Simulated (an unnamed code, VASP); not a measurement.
What PBEsol and HSE06 cost for Na2MoO4

The system is a crystal of composition Na2MoO4. A run at the HSE06 level (14 atoms, 4×4×4 k mesh) finished in 24 s in the unnamed code, on 8 threads of an Arm Neoverse V2.

Cell: 14 atoms, space group Fd-3m, edges of 6.425 Å, angles of 60°, 13.40 Å³ per atom. Single points with forces and stress, run with the unnamed code. Settings: a 4×4×4 k mesh; no spin polarisation.

Method  Basis                         Gap (eV)  Pressure (GPa)  Largest force (eV/Å)  Wall time  Hardware
PBEsol  PAW (an earlier set), 600 eV  4.45      0.0             0.003                 1.3 s      8 threads, Intel Xeon 6975P-C (Granite Rapids)
r²SCAN  PAW (an earlier set), 500 eV  4.85      −0.5            0.045                 1.8 s      8 threads, Intel Xeon 6975P-C (Granite Rapids)
HSE06   PAW (an earlier set), 420 eV  5.97      −1.9            0.739                 24 s       8 threads, Arm Neoverse V2

No ratio to PBEsol is drawn for r²SCAN or HSE06, since the runs differ in hardware or settings.

Starting cell: 14 atoms, space group Fd-3m, edges of 6.441 Å, angles of 60°, 13.50 Å³ per atom. Relaxations of cell and atoms, run with VASP 6.6.1. Settings: no spin polarisation.

Method  Basis                          k mesh  Relaxed volume (Å³/atom)  Gap (eV)  Hardware
PBEsol  PAW (Mo_sv, Na_pv, O), 600 eV  6×6×6   13.37                     4.44      1 MPI rank, Intel Xeon Platinum 8488C (Sapphire Rapids)
r²SCAN  PAW (Mo_sv, Na_pv, O), 660 eV  4×4×4   13.22                     4.84      1 MPI rank, AMD EPYC (Zen 5)

The HSE06 run was launched with:
    dft run input.yaml --threads 8 --pin off --max-ram 22528MiB --backend cpu --events-out ev --progress --plain --runs-dir out

Times are wall-clock times, each measured once on a shared host, where other jobs can slow it. The unnamed code was a development build of December 2026, and later builds may differ in speed. Gaps are read on the k mesh, which can miss the band edges. Results belong to these settings; their convergence is not shown here.
